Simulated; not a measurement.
# The cost of calculations on CH2S

CH2S has 4 atoms, and is taken here as neutral and with spin multiplicity 1. A run at the CCSD(T)/def2-TZVPP level (101 basis functions) needed 1.1 s, on 2 threads of an Arm Neoverse V2.

Neighbour distances: C–S 1.58 Å, S–H 1.39 Å. Single points, computed with an electronic-structure code. Settings: def2-TZVPP (101 functions). Hardware for each run: 2 threads of an Arm Neoverse V2.

| Method | Energy (hartree) | Correlation energy (hartree) | HOMO–LUMO gap (eV) | Wall time | Notes |
| --- | --- | --- | --- | --- | --- |
| PBE-D4 | −437.08567 | – | – | 0.40 s |  |
| r²SCAN-D4 | −437.25070 | – | – | 1.1 s |  |
| B3LYP-D4 | −437.32487 | – | – | 0.50 s |  |
| PBE0-D4 | −437.11116 | – | 4.14 | 0.50 s |  |
| ωB97M-V | −437.25398 | – | – | 1.9 s |  |
| CCSD(T) | −436.73945 | −0.38757 | – | 1.1 s | 6 frozen orbitals |

With matching settings and hardware, ωB97M-V took about 1.8 times as long as r²SCAN-D4, and CCSD(T) about as long. No ratio to r²SCAN-D4 is drawn for B3LYP-D4 or PBE0-D4, because of a very short run.

The CCSD(T) run was launched with `dft run in.yaml --threads 2 --pin off --events-out ev --progress --plain --max-ram 4352MiB`.

Each time is the wall time of a single run on a shared host, where other jobs can slow it. The times of the program are those of a development build of December 2026. Unless noted, its times include a search for a lower state from other starts. Results belong to these settings; their convergence is not shown here.
